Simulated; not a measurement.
# CdC2HO3: results and run times by method

The system is a periodic cell of composition CdC2HO3. A run at the r²SCAN level (28 atoms, 9×3×4 k mesh) finished in 5.4 min, on 2 threads of an Arm Neoverse N1.

Starting cell: 28 atoms, space group P2_1/c, edges of 3.579, 10.488 and 8.583 Å, angles of 90°, 99.6° and 90°, 11.35 Å³ per atom. Relaxation of the atoms, computed with an electronic-structure code. Further output: populations and field gradients. Settings: plane waves to 420 eV with PAW; a 9×3×4 k mesh; no spin polarisation. PBE took 9.4 min on 2 threads of an Arm Neoverse N1. Result: gap 1.89 eV.

Cell: 28 atoms, space group P2_1/c, edges of 3.579, 10.488 and 8.583 Å, angles of 90°, 99.6° and 90°, 11.35 Å³ per atom. Single point with forces, stress, populations, fields on a grid and field gradients, run with an electronic-structure code. Settings: plane waves to 500 eV with PAW; a 9×3×4 k mesh; no spin polarisation. r²SCAN took 5.4 min on 2 threads of an Arm Neoverse N1. Result: gap 2.32 eV, pressure −1.3 GPa, largest force 0.459 eV/Å.

The r²SCAN run was launched with `dft run input.yaml --threads 2 --pin off --max-ram 5120MiB --backend cpu --events-out ev --progress --plain --runs-dir out`.

Each time is the wall time of a single run on a shared host, where other jobs can slow it. The times of the program are those of a development build of December 2026. Gaps are read on the k mesh, which can miss the band edges. The results hold for the settings shown, and need not be converged.
